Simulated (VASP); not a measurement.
How long does r²SCAN take for SmBr2?

The system is a crystal of composition SmBr2. A run at the r²SCAN+U level (6 atoms, 5×5×5 k mesh) finished in 42 min in VASP, with 1 MPI rank on an Intel Xeon 6975P-C (Granite Rapids).

Cell: 6 atoms, space group Fm-3m, edges of 5.305, 5.305 and 10.609 Å, angles of 60°, 35.18 Å³ per atom. Single points with populations, computed with VASP 6.6.1. Settings: a 5×5×5 k mesh; spin-polarised.

Method    Basis                 Gap (eV)  Pressure (GPa)  Net moment (μB)  Wall time  Hardware                                         Notes
PBE+U     PAW (Br, Sm), 600 eV  1.92      −0.7            0.00             14 min     1 MPI rank, AMD EPYC (Zen 5)                     U = 4 eV on Sm
r²SCAN+U  PAW (Br, Sm), 520 eV  2.47      −1.3            12.00            42 min     1 MPI rank, Intel Xeon 6975P-C (Granite Rapids)  U = 5 eV on Sm

No ratio is drawn from the two times, since the runs differ in hardware and settings.

The r²SCAN+U run was launched with:
    mpirun -np 1 vasp_std > vasp.out

Each time is the wall time of a single run on a shared host, where other jobs can slow it. Gaps are read on the k mesh, which can miss the band edges. Some runs may not have reached the lowest state. Results belong to these settings; their convergence is not shown here.
